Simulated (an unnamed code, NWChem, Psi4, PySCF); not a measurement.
Timings for C2H6O: CCSD(T) and more

C2H6O (SMILES CCO) has 9 atoms, and is taken here as neutral and with spin multiplicity 3, which need not be its ground state. A run at the CCSD(T)/cc-pVDZ level (72 basis functions) finished in 40 s in the unnamed code, on 1 thread of an Arm Neoverse V1.

Neighbour distances: C–O 1.41 Å, C–C 1.51 Å, O–H 0.96 Å, C–H 1.09 to 1.10 Å. Single points, run with the unnamed code. Settings: cc-pVDZ (72 functions); unrestricted. Each one ran with 1 thread of an Arm Neoverse V1.

Method   Energy (hartree)  Correlation energy (hartree)  Wall time  Notes
SVWN5    −153.47030        –                             5.1 s
revPBE   −154.73427        –                             8.1 s
r²SCAN   −154.69014        –                             15 s
HF       −153.84284        –                             2.0 s
B3LYP    −154.77901        –                             12 s
HSE06    −154.58982        –                             13 s
PBE0     −154.59794        –                             13 s
B2PLYP   −154.60386        –                             11 s       3 frozen orbitals
MP2      −154.28588        −0.44304                      2.2 s      3 frozen orbitals
RPA@PBE  −154.57646        −0.79395                      14 s       3 frozen orbitals
CCSD(T)  −154.34795        −0.50511                      40 s       3 frozen orbitals

No ratio to SVWN5 is drawn for the higher levels, because of different settings or searches for a lower state. MP2 gives 88 % of the correlation energy of CCSD(T).

The geometry is the same as above. Single points, run with Psi4 1.11. Settings: cc-pVDZ (72 functions); unrestricted.

Method  Energy (hartree)  Correlation energy (hartree)  Dipole (D)  Hardware                                                     Notes
PBE     −154.58594        –                             2.70        1 thread, Intel Xeon Platinum 8559C (Emerald Rapids)
r²SCAN  −154.69015        –                             3.36        1 thread, Intel Xeon Platinum 8559C (Emerald Rapids)         also forces
HF      −153.84284        –                             4.31        1 thread, Intel Xeon Platinum 8223CL (Skylake/Cascade Lake)
HSE06   −154.61103        –                             3.27        1 thread, Intel Xeon Platinum 8223CL (Skylake/Cascade Lake)
B2PLYP  −154.60385        –                             –           1 thread, Intel Xeon Platinum 8223CL (Skylake/Cascade Lake)  3 frozen orbitals; density fitting for correlation
MP2     −154.28588        −0.44304                      –           1 thread, Intel Xeon Platinum 8223CL (Skylake/Cascade Lake)  3 frozen orbitals
MP3     −154.32395        −0.48111                      –           1 thread, Intel Xeon Platinum 8559C (Emerald Rapids)         3 frozen orbitals
CCSD    −154.33469        −0.49185                      –           1 thread, Intel Xeon Platinum 8223CL (Skylake/Cascade Lake)  3 frozen orbitals

MP2 gives 90 % of the correlation energy of CCSD.

The geometry is the same as above. Single points, computed with PySCF 2.14.0. Settings: cc-pVDZ (72 functions); unrestricted. Each one ran with 1 thread of an Arm Neoverse V1.

Method   Energy (hartree)  Correlation energy (hartree)  Dipole (D)  Notes
PBE      −154.58594        –                             2.70
r²SCAN   −154.69014        –                             3.36
PBE0     −154.59794        –                             3.34
B2PLYP   −154.60386        –                             –           3 frozen orbitals
CCSD(T)  −154.34795        −0.50511                      –           3 frozen orbitals

The geometry is the same as above. Single points, run with NWChem 7.3.0. Settings: cc-pVDZ (72 functions); unrestricted.

Method   Energy (hartree)  Correlation energy (hartree)  Dipole (D)  Hardware                                               Notes
PBE      −154.58594        –                             2.70        1 thread, Intel Xeon Platinum 8375C (Ice Lake)
M06-L    −154.74501        –                             3.55        1 thread, AMD EPYC 9R45 (Zen 5)
HF       −153.84284        –                             4.31        1 thread, Intel Xeon at 2.6 GHz (Ice Lake)
PBE0     −154.59794        –                             3.34        1 thread, AMD EPYC 9R45 (Zen 5)
B2PLYP   −154.60386        –                             –           1 thread, Intel Xeon Platinum 8488C (Sapphire Rapids)  3 frozen orbitals
MP2      −154.28588        −0.44304                      –           1 thread, Intel Xeon at 2.6 GHz (Ice Lake)             3 frozen orbitals
MP3      −154.32395        −0.48111                      –           1 thread, Intel Xeon Platinum 8488C (Sapphire Rapids)  3 frozen orbitals
CCSD(T)  −154.34795        −0.50511                      –           1 thread, Intel Xeon Platinum 8375C (Ice Lake)         3 frozen orbitals

MP2 gives 88 % of the correlation energy of CCSD(T).

The CCSD(T) (unnamed code) run was launched with:
    dft run input.yaml --threads 1 --pin off --max-ram 3480MiB --events-out events.jsonl --progress --plain --runs-dir runs

Times are wall-clock times, each measured once on a shared host, where other jobs can slow it. The times of the unnamed code are those of a development build of December 2026. Unless noted, its times include a search for a lower state from other starts. The results hold for the settings shown, and need not be converged.
